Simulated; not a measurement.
The cost of calculations on CH6FGeNO

CH6FGeNO (SMILES [CH3][Ge]([NH2])([OH])[F]) has 11 atoms, and is taken here as neutral and with spin multiplicity 1. A run at the CCSD(T)/def2-TZVPP level (256 basis functions) finished in 4.4 min, on 4 threads of an Arm Neoverse V2. Every run below took under five minutes.

Neighbour distances include: Ge–F 1.75 Å, Ge–O 1.77 Å, Ge–N 1.80 Å, Ge–C 1.93 Å. Single points, run with an electronic-structure code. Each one ran with 4 threads of an Arm Neoverse V2.

Method     Basis                       Energy (hartree)  Correlation energy (hartree)  HOMO–LUMO gap (eV)  Dipole (D)  Wall time  Notes
PBE-D4     def2-TZVPP (256 functions)  −2348.15715       –                             5.78                2.18        2.1 s      also forces
r²SCAN-D4  def2-TZVPP (256 functions)  −2348.62837       –                             6.73                2.24        4.1 s      also forces
B3LYP-D4   def2-TZVPP (256 functions)  −2348.82826       –                             7.54                2.27        4.2 s      also forces
PBE0-D4    def2-TZVPP (256 functions)  −2348.22152       –                             8.18                –           2.9 s
ωB97X-V    def2-TZVPP (256 functions)  −2348.49000       –                             12.61               –           7.0 s
B2PLYP     def2-TZVPP (256 functions)  −2348.21997       –                             –                   –           5.0 s      13 frozen orbitals
MP2        def2-QZVPP (497 functions)  −2347.23896       −1.47301                      –                   –           22 s       13 frozen orbitals
CCSD(T)    def2-TZVPP (256 functions)  −2346.90800       −1.19737                      –                   –           4.4 min    13 frozen orbitals

With matching settings and hardware, r²SCAN-D4/def2-TZVPP took about 2.0 times as long as PBE-D4/def2-TZVPP, and B3LYP-D4/def2-TZVPP about 2.0 times. No ratio to PBE-D4/def2-TZVPP is drawn for the other higher levels, since the runs differ in settings.

The CCSD(T)/def2-TZVPP run was launched with:
    dft run in.yaml --threads 4 --pin off --events-out ev --progress --plain --max-ram 10444MiB

Each time is the wall time of a single run on a host shared with other jobs, which makes it rough. The program was a development build of December 2026, and later builds may differ in speed. Unless noted, its times include a search for a lower state from other starts. The results hold for the settings shown, and need not be converged.
